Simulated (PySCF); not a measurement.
# The cost of calculations on C2H6BClSi

C2H6BClSi (SMILES B[SiH]1CC1Cl) has 11 atoms, and is taken here as neutral and with spin multiplicity 1. A run at the MP2/aug-cc-pVDZ level (177 basis functions) needed 3.8 min in PySCF, on 1 thread of an Intel Xeon at 2.7 GHz. Every run below took under five minutes.

Neighbour distances include: C–Cl 1.76 Å, Si–C 1.92 to 1.94 Å, B–Si 1.90 Å, C–C 1.49 Å. Single points with forces, computed with PySCF 2.14.0. Each run used 1 thread of an Intel Xeon at 2.7 GHz.
- SVWN5 (3-21G, 65 functions): 19 s; energy −846.28777 hartree, HOMO–LUMO gap 2.51 eV, dipole 1.96 D
- HF (def2-SVP, 108 functions): 22 s; energy −851.93981 hartree, HOMO–LUMO gap 9.76 eV, dipole 2.07 D
- B3LYP (6-31G*, 95 functions; Cartesian functions): 62 s; energy −854.28868 hartree, HOMO–LUMO gap 3.91 eV, dipole 1.70 D
- PBE0 (def2-SVP, 108 functions): 67 s; energy −853.56345 hartree, HOMO–LUMO gap 4.15 eV, dipole 1.55 D
- MP2 (6-31G**, 108 functions; 13 frozen orbitals): 65 s; energy −852.80909 hartree, correlation energy −0.58142 hartree
- MP2 (aug-cc-pVDZ, 177 functions; 13 frozen orbitals): 3.8 min; energy −852.89626 hartree, correlation energy −0.62625 hartree

At the same numerical settings on the same kind of machine, PBE0/def2-SVP took about 3.0 times as long as HF/def2-SVP. No ratio to HF/def2-SVP is drawn for B3LYP/6-31G*, MP2/6-31G** or MP2/aug-cc-pVDZ, since the runs differ in settings.

The MP2/aug-cc-pVDZ run was launched with `OMP_NUM_THREADS=1 python calc.py`.

Each time is the wall time of a single run on a host shared with other jobs, which makes it rough. The results hold for the settings shown, and need not be converged.
